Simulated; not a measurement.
# How long does r²SCAN take for Si2PF2?

Si2PF2 (SMILES F[P-][Si](F)=[Si]) has 5 atoms, and is taken here with a charge of −1 and with spin multiplicity 3, which need not be its ground state. A run at the r²SCAN-D4/def2-SVPD level (118 basis functions) needed 5.1 s, on 2 threads of an Arm Neoverse V2. Every run below took under ten seconds.

Neighbour distances: Si–P 2.17 Å, Si–Si 2.19 Å, P–F 1.71 Å, Si–F 1.70 Å. Single points, run with an electronic-structure code. Settings: unrestricted. Each one ran with 2 threads of an Arm Neoverse V2.
- r²SCAN-D4 (def2-SVPD, 118 functions; no search from other starts): 5.1 s; energy −1119.50210 hartree
- HF (STO-3G, 37 functions): 0.64 s; energy −1103.92590 hartree

No ratio is drawn from the two times, since the runs differ in settings. ⟨S²⟩ of the unrestricted determinant reaches 2.48, against 2.00 for a pure spin state.

The r²SCAN-D4/def2-SVPD run was launched with `dft run input.yaml --threads 2 --pin off --max-ram 4350MiB --events-out events.jsonl --progress --plain --runs-dir runs`.

Each time is the wall time of a single run on a host shared with other jobs, which makes it rough. The times of the program are those of a development build of December 2026. Unless noted, its times include a search for a lower state from other starts. Results belong to these settings; their convergence is not shown here.
